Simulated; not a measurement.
# HfB31N32: results and run times by method

The system is a supercell of composition HfB31N32 with a charge of +1 per cell. A run at the HSE06 level (64 atoms, 1×1×1 shifted k mesh) finished in 30 s, on one NVIDIA H100 GPU and 2 threads of an AMD EPYC 7R13 (Zen 3).

Cell: 64 atoms, edges of 7.212 Å, angles of 90°, 5.86 Å³ per atom. Single points with forces, populations and analysis of states, computed with an electronic-structure code. Settings: a 1×1×1 shifted k mesh; no spin polarisation; symmetry off. Each run used one NVIDIA H100 GPU and 2 threads of an AMD EPYC 7R13 (Zen 3).

| Method | Basis | Gap (eV) | Largest force (eV/Å) | Wall time |
| --- | --- | --- | --- | --- |
| LDA | PAW, 420 eV | 4.85 | 0.136 | 4.6 s |
| PBE | PAW, 420 eV | 5.04 | 0.138 | 4.7 s |
| r²SCAN | PAW, 500 eV | 5.50 | 0.229 | 6.2 s |
| HSE06 | PAW, 420 eV | 6.52 | 0.186 | 30 s |

No ratio to PBE is drawn for r²SCAN or HSE06, because of different settings or a GPU on a shared host. From PBE to HSE06 the gap goes from 5.04 to 6.52 eV.

The HSE06 run was launched with `dft run in.yaml --threads 2 --pin off --max-ram 30400MiB --runs-dir r --events-out ev --progress --plain --backend cuda --devices 0, --max-vram 18GiB`.

Times are wall-clock times, each measured once on a host shared with other jobs, which makes it rough. Other jobs may have used the GPU too. The times of the program are those of a development build of December 2026. Gaps lie between the cell's highest filled and lowest empty level on the k mesh. The 1×1×1 mesh is coarse, and a denser one would cost more. Results belong to these settings; their convergence is not shown here.
